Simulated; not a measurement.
# Timings for BeHgSe2: PBE, G₀W₀@PBE and more

The system is a crystal of composition BeHgSe2. A run at the G₀W₀@PBE level (4 atoms, 4×4×4 k mesh) needed 14 min, on 2 threads of an Arm Neoverse V1.

Cell: 4 atoms, space group R3m, edges of 7.106 Å, angles of 32.4°, 22.85 Å³ per atom. Single points, run with an electronic-structure code. Settings: no spin polarisation.
- PBE (plane waves to 420 eV with PAW; 8×8×8 mesh; also forces, stress and bands on a path): 11 s on 2 threads of an Arm Neoverse V1; gap 0.32 eV, pressure 1.4 GPa, largest force 0.156 eV/Å
- r²SCAN (plane waves to 500 eV with PAW; 6×6×6 mesh; also forces and stress): 12 s on 2 threads of an Arm Neoverse V1; gap 0.68 eV, pressure 0.0 GPa, largest force 0.002 eV/Å
- HSE06 (plane waves to 420 eV with PAW; 4×4×4 mesh; also forces, stress, bands on a path and fields on a grid): 85 s on 4 threads of an Intel Xeon Platinum 8259CL (Cascade Lake); gap 1.17 eV, pressure −0.2 GPa, largest force 0.095 eV/Å
- G₀W₀@HSE06 (plane waves to 420 eV with PAW; 4×4×4 mesh; 343 empty bands; screening to 140 eV; contour deformation): 18 min on 2 threads of an Arm Neoverse V1; gap 1.41 eV
- G₀W₀@PBE (plane waves to 420 eV with PAW; 4×4×4 mesh; 343 empty bands; screening to 140 eV; contour deformation): 14 min on 2 threads of an Arm Neoverse V1; gap 0.76 eV

No ratio to PBE is drawn for the higher levels, since the runs differ in hardware or settings. The 1.41 eV of G₀W₀@HSE06 is a quasiparticle gap; its starting point has 1.17 eV.

The G₀W₀@PBE run was launched with `dft run input.yaml --threads 2 --pin off --max-ram 3686MiB --backend cpu --events-out ev --progress --plain --runs-dir out`.

Each time is the wall time of a single run on a shared host, where other jobs can slow it. The program was a development build of December 2026, and later builds may differ in speed. Gaps are read on the k mesh, which can miss the band edges. Results belong to these settings; their convergence is not shown here.
